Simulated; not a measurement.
# The cost of calculations on WH5OF3

WH5OF3 has 10 atoms, and is taken here as neutral and with spin multiplicity 1. A geometry optimisation at the B3LYP/def2-SVP level (113 basis functions) needed 33 s, on 2 threads of an Intel Xeon Platinum 8488C (Sapphire Rapids).

Neighbour distances at the start include: W–F 1.85 to 1.92 Å, W–O 1.92 Å, W–H 1.69 to 1.70 Å, O–H 0.97 Å. No bond of normal length joins WH3OF3 and H2, which come within 2.22 Å. Geometry optimisation, run with an electronic-structure code. Settings: def2-SVP (113 functions); core potential. B3LYP took 33 s on 2 threads of an Intel Xeon Platinum 8488C (Sapphire Rapids). Result: energy −444.68558 hartree, dipole 3.06 D.

Neighbour distances at the start include: W–F 1.87 to 1.91 Å, W–O 1.92 Å, W–H 1.69 to 1.70 Å, O–H 0.97 Å. No bond of normal length joins WH3OF3 and H2, which come within 2.22 Å. Geometry optimisation, computed with an electronic-structure code. Settings: def2-SVP (113 functions); core potential. PBE-D4 took 31 s on 2 threads of an Arm Neoverse V1. Result: energy −444.35045 hartree, dipole 2.79 D.

The B3LYP run was launched with `dft run input.yaml --threads 2 --pin off --max-ram 3072MiB --backend cpu --events-out ev --progress --plain --runs-dir out`.

Each time is the wall time of a single run on a host shared with other jobs, which makes it rough. The program was a development build of December 2026, and later builds may differ in speed. Unless noted, its times include a search for a lower state from other starts. The results hold for the settings shown, and need not be converged.
